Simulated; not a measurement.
# SnSiF2: results and run times by method

SnSiF2 (SMILES F[Si]#[Sn][F]) has 4 atoms, and is taken here as neutral and with spin multiplicity 1. A run at the r²SCAN-D4/def2-SVP level (72 basis functions) took 0.90 s, on 1 thread of an AMD EPYC 9R45 (Zen 5).

Neighbour distances: Sn–Si 2.67 Å, Sn–F 2.08 Å, Si–F 1.68 Å. Single points, run with an electronic-structure code. Each one ran with 1 thread of an AMD EPYC 9R45 (Zen 5).
- r²SCAN-D4 (def2-SVP, 72 functions; no search from other starts; core potential): 0.90 s; energy −703.20799 hartree, HOMO–LUMO gap 0.60 eV
- HF (STO-3G, 46 functions): 0.42 s; energy −6444.88707 hartree

No cost ratio is given, since the runs differ in settings.

The r²SCAN-D4/def2-SVP run was launched with `dft run input.yaml --threads 1 --pin off --max-ram 2610MiB --events-out events.jsonl --progress --plain --runs-dir runs`.

Times are wall-clock times, each measured once on a host shared with other jobs, which makes it rough. The program was a development build of December 2026, and later builds may differ in speed. Unless noted, its times include a search for a lower state from other starts. The results hold for the settings shown, and need not be converged.
